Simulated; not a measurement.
# The cost of calculations on TiBiP3O12

The system is a periodic cell of composition TiBiP3O12. A run at the r²SCAN level (34 atoms, 3×3×3 k mesh) took 2.7 min, on 1 thread of an Arm Neoverse V2. Every run below took under five minutes.

Cell: 34 atoms, space group R3c, edges of 9.001 Å, angles of 58.5°, 14.66 Å³ per atom. Single points with forces, stress, populations and field gradients, computed with an electronic-structure code. Settings: a 3×3×3 k mesh; no spin polarisation. Each run used 1 thread of an Arm Neoverse V2.
- PBE (plane waves to 420 eV with PAW): 80 s; gap 0.26 eV, pressure 0.3 GPa, largest force 0.353 eV/Å
- r²SCAN (plane waves to 500 eV with PAW): 2.7 min; gap 0.55 eV, pressure −5.1 GPa, largest force 0.449 eV/Å

No cost ratio is given, since the runs differ in settings.

The r²SCAN run was launched with `dft run input.yaml --threads 1 --pin off --max-ram 2560MiB --backend cpu --events-out ev --progress --plain --runs-dir out`.

Each time is the wall time of a single run on a shared host, where other jobs can slow it. The times of the program are those of a development build of December 2026. Gaps are read on the k mesh, which can miss the band edges. The results hold for the settings shown, and need not be converged.
